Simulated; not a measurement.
# What HF and r²SCAN cost for InSiNH5

InSiNH5 has 8 atoms, and is taken here with a charge of +1 and with spin multiplicity 1. A run at the r²SCAN-D4/def2-SVP level (83 basis functions) took 1.1 s, on 1 thread of an Intel Xeon 6975P-C (Granite Rapids). Every run below took under ten seconds.

Neighbour distances: In–Si 3.12 Å, In–N 2.63 Å, Si–H 1.49 Å, N–H 1.02 Å. Single points, computed with an electronic-structure code. Hardware for each run: 1 thread of an Intel Xeon 6975P-C (Granite Rapids).

| Method | Basis | Energy (hartree) | HOMO–LUMO gap (eV) | Wall time | Notes |
| --- | --- | --- | --- | --- | --- |
| r²SCAN-D4 | def2-SVP (83 functions) | −536.99586 | 1.83 | 1.1 s | no search from other starts; core potential |
| HF | STO-3G (46 functions) | −6024.93916 | – | 0.38 s |  |

No cost ratio is given, since the runs differ in settings.

The r²SCAN-D4/def2-SVP run was launched with `dft run input.yaml --threads 1 --pin off --max-ram 2610MiB --events-out events.jsonl --progress --plain --runs-dir runs`.

Each time is the wall time of a single run on a shared host, where other jobs can slow it. The times of the program are those of a development build of December 2026. Unless noted, its times include a search for a lower state from other starts. Results belong to these settings; their convergence is not shown here.
